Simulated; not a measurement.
# How long does MP2 take for W7Si2?

W7Si2 has 9 atoms, and is taken here as neutral and with spin multiplicity 1. A run at the MP2/def2-TZVP level (354 basis functions) needed 2.9 min, on 4 threads of an Arm Neoverse V2, building on an earlier run.

Neighbour distances: W–W 2.42 to 3.98 Å, W–Si 2.44 to 2.92 Å. Single points, run with an electronic-structure code. Settings: def2-TZVP (354 functions); no search from other starts; core potential; started from an earlier run. Each one ran with 4 threads of an Arm Neoverse V2.
- PBE-D4: 17 s; energy −1048.81932 hartree, HOMO–LUMO gap 0.14 eV
- r²SCAN-D4: 40 s; energy −1048.89347 hartree, HOMO–LUMO gap 0.19 eV
- PBE0-D4: 69 s; energy −1048.36563 hartree, HOMO–LUMO gap 1.24 eV
- r²SCANh-D4: 54 s; energy −1048.68480 hartree, HOMO–LUMO gap 0.63 eV
- MP2 (10 frozen orbitals): 2.9 min; energy −1046.05498 hartree, correlation energy −3.97792 hartree

No ratio to PBE-D4 is drawn for the higher levels, because of a start from an earlier run.

The MP2 run was launched with `dft run in.yaml --threads 4 --pin off --events-out ev --progress --plain --max-ram 6963MiB`.

Each time is the wall time of a single run on a host shared with other jobs, which makes it rough. The times of the program are those of a development build of December 2026. The results hold for the settings shown, and need not be converged.
